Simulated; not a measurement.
C5H2BClF6O3: results and run times by method

C5H2BClF6O3 (SMILES O[B-]1(Cl)OC(C(F)(F)F)=CC(C(F)(F)F)=[O+]1) has 18 atoms, and is taken here as neutral and with spin multiplicity 1. A run at the CCSD(T)/def2-TZVPP level (535 basis functions) finished in 99 s, on one NVIDIA H100 GPU and 10 threads of an AMD EPYC 7R13 (Zen 3). Every run below took under five minutes.

Neighbour distances include: B–Cl 1.84 Å, C–F 1.33 Å, C–O 1.26 Å, B–O 1.37 to 1.53 Å. Single points, computed with an electronic-structure code. Each run used one NVIDIA H100 GPU and 10 threads of an AMD EPYC 7R13 (Zen 3).

Method      Basis                       Energy (hartree)  Correlation energy (hartree)  HOMO–LUMO gap (eV)  Dipole (D)  Wall time  Notes
BLYP-D4     def2-TZVPP (535 functions)  −1502.02013       –                             2.79                –           2.2 s
revPBE-D4   def2-TZVPP (535 functions)  −1501.76472       –                             2.85                –           2.1 s
B97M-V      def2-TZVPP (535 functions)  −1501.75909       –                             3.36                –           3.3 s
r²SCAN-D4   def2-TZVPP (535 functions)  −1501.65086       –                             3.17                2.21        2.8 s      also forces
HSE06-D4    def2-TZVPP (535 functions)  −1500.89060       –                             4.16                –           2.4 s
PBE0-D4     def2-TZVPP (535 functions)  −1500.94348       –                             4.94                –           2.3 s
r²SCANh-D4  def2-TZVPP (535 functions)  −1501.58928       –                             3.97                –           2.4 s
B2PLYP      def2-TZVPP (535 functions)  −1501.36327       –                             –                   –           3.4 s      20 frozen orbitals
MP2         def2-QZVPP (985 functions)  −1500.07825       −3.50502                      –                   –           6.0 s      20 frozen orbitals
RPA@PBE     def2-TZVPP (535 functions)  −1501.18235       −4.87069                      –                   –           4.0 s      20 frozen orbitals
CCSD(T)     def2-TZVPP (535 functions)  −1499.89305       −3.37644                      –                   –           99 s       20 frozen orbitals

No ratio to BLYP-D4/def2-TZVPP is drawn for the higher levels, because of different settings or a GPU on a shared host.

The CCSD(T)/def2-TZVPP run was launched with:
    dft run in.yaml --threads 10 --pin off --events-out ev --progress --plain --max-ram 110592MiB --backend cuda --devices 0, --max-vram 75GiB

Times are wall-clock times, each measured once on a host shared with other jobs, which makes it rough. The times of the program are those of a development build of December 2026. Unless noted, its times include a search for a lower state from other starts. The results hold for the settings shown, and need not be converged.
